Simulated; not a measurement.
# NaZn64Se64: results and run times by method

The system is a supercell of composition NaZn64Se64 with a charge of +1 per cell. A run at the HSE06 level (129 atoms, 1×1×1 shifted k mesh) took 4.3 min, on one NVIDIA GB200 GPU and 8 threads of an Arm Neoverse V2. Every run below took under five minutes.

Cell: 129 atoms, edges of 15.934 Å, angles of 60°, 22.17 Å³ per atom. Single point with forces, populations and analysis of states, computed with an electronic-structure code. Settings: plane waves to 420 eV with PAW; a 1×1×1 shifted k mesh; no spin polarisation; symmetry off. HSE06 took 4.3 min on one NVIDIA GB200 GPU and 8 threads of an Arm Neoverse V2. Result: gap 2.89 eV, largest force 0.153 eV/Å.

Starting cell: 129 atoms, edges of 15.934 Å, angles of 60°, 22.17 Å³ per atom. Its atoms' positions may differ from those above. Relaxation of the atoms, computed with an electronic-structure code. Further output: populations. Settings: plane waves to 420 eV with PAW; a 1×1×1 shifted k mesh; no spin polarisation; symmetry off. PBEsol took 9.9 s on one NVIDIA GB200 GPU and 8 threads of an Arm Neoverse V2. Result: gap 1.68 eV.

The HSE06 run was launched with `dft run in.yaml --threads 8 --pin off --max-ram 118750MiB --runs-dir r --events-out ev --progress --plain --backend cuda --devices 0, --max-vram 170GiB`.

Times are wall-clock times, each measured once on a shared host, where other jobs can slow it. Other jobs may have used the GPU too. The times of the program are those of a development build of December 2026. Gaps lie between the cell's highest filled and lowest empty level on the k mesh. The results hold for the settings shown, and need not be converged.
